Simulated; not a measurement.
# How long does r²SCAN take for Be3Fe?

The system is a crystal of composition Be3Fe. A relaxation of cell and atoms at the r²SCAN level (4 atoms, 14×14×14 k mesh) took 96 s, on 1 thread of an Arm Neoverse V1. Every run below took under five minutes.

Starting cell: 4 atoms, space group Pm-3m, edges of 3.239 Å, angles of 90°, 8.50 Å³ per atom. Relaxations of cell and atoms, computed with an electronic-structure code. Further output: populations. Settings: a 14×14×14 k mesh; spin-polarised.

| Method | Basis | Relaxed volume (Å³/atom) | Gap (eV) | Net moment (μB) | Wall time | Hardware |
| --- | --- | --- | --- | --- | --- | --- |
| PBE | PAW, 420 eV | 8.54 | none | 1.58 | 23 s | 1 thread, Intel Xeon 6975P-C (Granite Rapids) |
| r²SCAN | PAW, 500 eV | 8.53 | none | 1.74 | 96 s | 1 thread, Arm Neoverse V1 |

No cost ratio is given, since the runs differ in hardware and settings.

The r²SCAN run was launched with `dft run input.yaml --threads 1 --pin off --max-ram 2560MiB --backend cpu --events-out ev --progress --plain --runs-dir out`.

Each time is the wall time of a single run on a host shared with other jobs, which makes it rough. The times of the program are those of a development build of December 2026. With spin, its times can include a search for a lower state. Some runs may not have reached the lowest state. Results belong to these settings; their convergence is not shown here.
